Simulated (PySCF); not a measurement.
The cost of calculations on C9H9N2O

C9H9N2O (SMILES C[n+]1cc[n+]([O-])c2ccccc21) has 21 atoms, and is taken here with a charge of +1 and with spin multiplicity 1. An NMR calculation at the B3LYP/pcSseg-1 level (249 basis functions) needed 77 s in PySCF, on 1 thread of an AMD EPYC 9R14 (Zen 4).

Neighbour distances: N–O 1.22 Å, C–N 1.33 to 1.44 Å, C–C 1.37 to 1.42 Å, C–H 1.08 to 1.09 Å. NMR calculations, computed with PySCF 2.14.0 (with in-house routines). Settings: pcSseg-1 (249 functions); density fitting. Hardware for each run: 1 thread of an AMD EPYC 9R14 (Zen 4).

Method  Mean C shielding (ppm)  Mean H shielding (ppm)  HOMO–LUMO gap (eV)  Wall time
PBE     56.3                    24.42                   2.62                2.3 min
B3LYP   52.6                    24.55                   3.87                77 s
PBE0    58.3                    24.34                   4.22                85 s

No ratio to PBE is drawn for B3LYP or PBE0, because of possibly different loads on the hosts. A busy host probably lengthened the runs of PBE, B3LYP and PBE0.

Each time is the wall time of a single run on a shared host, where other jobs can slow it. Results belong to these settings; their convergence is not shown here.
